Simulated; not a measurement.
Zn16HO16 at 4 levels of theory: results, times and hardware

The system is a supercell of composition Zn16HO16 with a charge of +1 per cell. A run at the HSE06 level (33 atoms, 1×1×1 shifted k mesh) took 65 s, on one NVIDIA H100 GPU and 2 threads of an AMD EPYC 7R13 (Zen 3), building on an earlier run. Every run below took under five minutes.

Cell: 33 atoms, edges of 6.559, 6.559 and 10.586 Å, angles of 90°, 90° and 120°, 11.95 Å³ per atom. Single points with forces, run with an electronic-structure code. Settings: no spin polarisation. Each run used one NVIDIA H100 GPU and 2 threads of an AMD EPYC 7R13 (Zen 3).

Method  Basis        k mesh         Gap (eV)  Largest force (eV/Å)  Wall time  Notes
LDA     PAW, 420 eV  1×1×1 shifted  3.21      0.535                 33 s
PBE     PAW, 420 eV  2×2×2 shifted  2.04      0.096                 39 s       started from an earlier run; also populations and analysis of states
r²SCAN  PAW, 500 eV  1×1×1 shifted  3.72      0.437                 20 s
HSE06   PAW, 420 eV  1×1×1 shifted  5.09      0.813                 65 s       started from an earlier run; also populations and analysis of states

No ratio to PBE is drawn for r²SCAN or HSE06, since the runs differ in settings. The gap is 1.88 eV wider with HSE06 than with LDA. At one k point in this cell, the results of HSE06 may be off. A busy host probably lengthened the runs of PBE and HSE06.

Times are wall-clock times, each measured once on a host shared with other jobs, which makes it rough. Other jobs may have used the GPU too. The times of the program are those of a development build of December 2026. Gaps lie between the cell's highest filled and lowest empty level on the k mesh. The 1×1×1 mesh is coarse, and a denser one would cost more. The results hold for the settings shown, and need not be converged.
